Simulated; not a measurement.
# What PBE and r²SCAN cost for Ga3BSb2

The system is a crystal of composition Ga3BSb2. A run at the r²SCAN level (6 atoms, 12×12×4 k mesh) took 2.3 min, on 1 thread of an Intel Xeon at 2.5 GHz (Skylake/Cascade Lake). Every run below took under ten minutes.

Cell: 6 atoms, space group P3m1, edges of 3.752, 3.752 and 10.774 Å, angles of 90°, 90° and 120°, 21.89 Å³ per atom. Single points with forces and stress, run with an electronic-structure code. Settings: a 12×12×4 k mesh; no spin polarisation. Each run used 1 thread of an Intel Xeon at 2.5 GHz (Skylake/Cascade Lake).

| Method | Basis | Gap (eV) | Pressure (GPa) | Largest force (eV/Å) | Wall time | Notes |
| --- | --- | --- | --- | --- | --- | --- |
| PBE | PAW, 420 eV | none | 0.0 | 0.003 | 5.8 min | also bands on a path, DOS, Bader charges, populations and fields on a grid |
| r²SCAN | PAW, 500 eV | none | −1.6 | 0.142 | 2.3 min |  |

No ratio is drawn from the two times, since the runs differ in settings.

The r²SCAN run was launched with `dft run input.yaml --threads 1 --pin off --max-ram 2560MiB --backend cpu --events-out ev --progress --plain --runs-dir out`.

Times are wall-clock times, each measured once on a host shared with other jobs, which makes it rough. The program was a development build of December 2026, and later builds may differ in speed. The results hold for the settings shown, and need not be converged.
